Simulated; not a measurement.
What PBEsol and HSE06 cost for Mg8GaAl15O32

The system is a periodic cell of composition Mg8GaAl15O32. A run at the HSE06 level (56 atoms, 1×1×1 k mesh) needed 57 s, on 7 threads of an Arm Neoverse V2. Every run below took under a minute.

Cell: 56 atoms, space group R-3m, edges of 8.122 Å, angles of 90°, 9.57 Å³ per atom. Single point with forces, populations and analysis of states, computed with an electronic-structure code. Settings: plane waves to 420 eV with PAW; a 1×1×1 k mesh; no spin polarisation. HSE06 took 57 s on 7 threads of an Arm Neoverse V2. Result: gap 6.95 eV, largest force 0.141 eV/Å.

Starting cell: 56 atoms, space group P1, edges of 8.121 Å, angles of 90°, 9.56 Å³ per atom. Relaxation of the atoms and part of the cell, computed with an electronic-structure code. Further output: populations. Settings: plane waves to 420 eV with PAW; a 1×1×1 shifted k mesh; no spin polarisation; symmetry off. PBEsol took 20 s on 7 threads of an Arm Neoverse V2. Result: relaxed volume 9.57 Å³/atom, gap 5.92 eV.

The HSE06 run was launched with:
    dft run in.yaml --threads 7 --pin off --max-ram 13300MiB --runs-dir r --events-out ev --progress --plain

Times are wall-clock times, each measured once on a host shared with other jobs, which makes it rough. The times of the program are those of a development build of December 2026. Gaps are read on the k mesh, which can miss the band edges. The 1×1×1 mesh is coarse, and a denser one would cost more. Results belong to these settings; their convergence is not shown here.
